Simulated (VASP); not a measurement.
# What PBE and HSE06 cost for PaSi

The system is a crystal of composition PaSi. A run at the HSE06 level (2 atoms, 6×6×6 k mesh) needed 24 min in VASP, with 4 MPI ranks on an AMD EPYC 9R14 (Zen 4).

Cell: 2 atoms, space group Fm-3m, edges of 4.171 Å, angles of 60°, 25.65 Å³ per atom. Single points with populations, computed with VASP 6.6.1. Settings: spin-polarised.
- PBE+U (plane waves to 500 eV with PAW (Pa, Si); 4×4×4 mesh; U = 3 eV on Pa): 17 s with 1 MPI rank on an AMD EPYC (Zen 5); no gap, pressure −7.3 GPa
- HSE06 (plane waves to 400 eV with PAW (Pa, Si); 6×6×6 mesh): 24 min with 4 MPI ranks on an AMD EPYC 9R14 (Zen 4); no gap, pressure −10.0 GPa

No cost ratio is given, since the runs differ in hardware and settings. The time of HSE06 includes a first step with PBE, which took 8.6 s.

Each step of the HSE06 run was launched with `mpirun -np 4 vasp_std > vasp.out`.

Each time is the wall time of a single run on a shared host, where other jobs can slow it. The 4×4×4 mesh is coarse, and a denser one would cost more. Results belong to these settings; their convergence is not shown here.
